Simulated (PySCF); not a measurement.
# What ωB97X and PBE0 cost for C5H10Se

C5H10Se (SMILES CCC1C[Se]C1) has 16 atoms, and is taken here as neutral and with spin multiplicity 1. An NMR calculation at the PBE0/6-31G level (92 basis functions) needed 9.2 s in PySCF, on 1 thread of an Arm Neoverse V1.

Neighbour distances: C–Se 1.98 Å, C–C 1.52 to 1.53 Å, C–H 1.09 Å. NMR calculations, run with PySCF 2.14.0 (with in-house routines). Settings: density fitting. Hardware for each run: 1 thread of an Arm Neoverse V1.
- PBE0 (6-31G, 92 functions): 9.2 s; mean C shielding 171.2 ppm, mean H shielding 30.92 ppm, HOMO–LUMO gap 5.76 eV
- ωB97X (pcSseg-1, 176 functions; continuum solvent, acetone; also field gradients): 34 s; mean C shielding 159.2 ppm, mean H shielding 29.71 ppm, HOMO–LUMO gap 10.35 eV

No cost ratio is given, since the runs differ in settings.

Times are wall-clock times, each measured once on a host shared with other jobs, which makes it rough. Results belong to these settings; their convergence is not shown here.
